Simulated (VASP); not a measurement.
# What PBE and r²SCAN cost for Br

The system is a crystal of composition Br. A relaxation of cell and atoms at the r²SCAN level (8 atoms, 4×4×4 k mesh) needed 23 min in VASP, with 1 MPI rank on an AMD EPYC (Zen 5).

Starting cell: 8 atoms, space group Pm-3n, edges of 6.356 Å, angles of 90°, 32.10 Å³ per atom. Relaxations of cell and atoms, run with VASP 6.6.1. Settings: plane waves to 600 eV with PAW (Br); no spin polarisation.

| Method | k mesh | Relaxed volume (Å³/atom) | Gap (eV) | Wall time | Hardware |
| --- | --- | --- | --- | --- | --- |
| PBE | 6×6×6 | 26.50 | none | 6.7 min | 1 MPI rank, Intel Xeon 6975P-C (Granite Rapids) |
| r²SCAN | 4×4×4 | 25.73 | none | 23 min | 1 MPI rank, AMD EPYC (Zen 5) |

No cost ratio is given, since the runs differ in hardware and settings. The time of r²SCAN includes a first step with PBE, which took 86 s. A busy host probably lengthened the run of PBE.

Each step of the r²SCAN run was launched with `mpirun -np 1 vasp_std > vasp.out`.

Times are wall-clock times, each measured once on a shared host, where other jobs can slow it. Results belong to these settings; their convergence is not shown here.
